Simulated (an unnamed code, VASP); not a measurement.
# The cost of calculations on Sr3Hf3Zr3Pb3O18

The system is an interface cell of composition Sr3Hf3Zr3Pb3O18. A run at the HSE06 level (30 atoms, 6×6×1 k mesh) needed 7.2 min in the unnamed code, on 4 threads of an Intel Xeon at 2.7 GHz.

Cell: 30 atoms, edges of 4.106, 4.106 and 24.801 Å, angles of 90°. Single point with fields on a grid, run with the unnamed code. Settings: plane waves to 420 eV with PAW (an earlier set); a 6×6×1 k mesh; no spin polarisation. HSE06 took 7.2 min on 4 threads of an Intel Xeon at 2.7 GHz. Result: gap 3.54 eV.

The cell is the same as above. Single point with forces and stress, run with VASP 6.6.1. Settings: plane waves to 520 eV with PAW (Hf_pv, O, Pb_d, Sr_sv, Zr_sv); a 6×6×1 k mesh; no spin polarisation; PBEsol. Result: gap 2.29 eV, largest force 0.205 eV/Å.

The HSE06 run was launched with `dft run input.yaml --threads 4 --pin off --max-ram 12288MiB --backend cpu --events-out ev --progress --plain --runs-dir out`.

Each time is the wall time of a single run on a shared host, where other jobs can slow it. The times of the unnamed code are those of a development build of December 2026. Gaps lie between the cell's highest filled and lowest empty level on the k mesh. The results hold for the settings shown, and need not be converged.
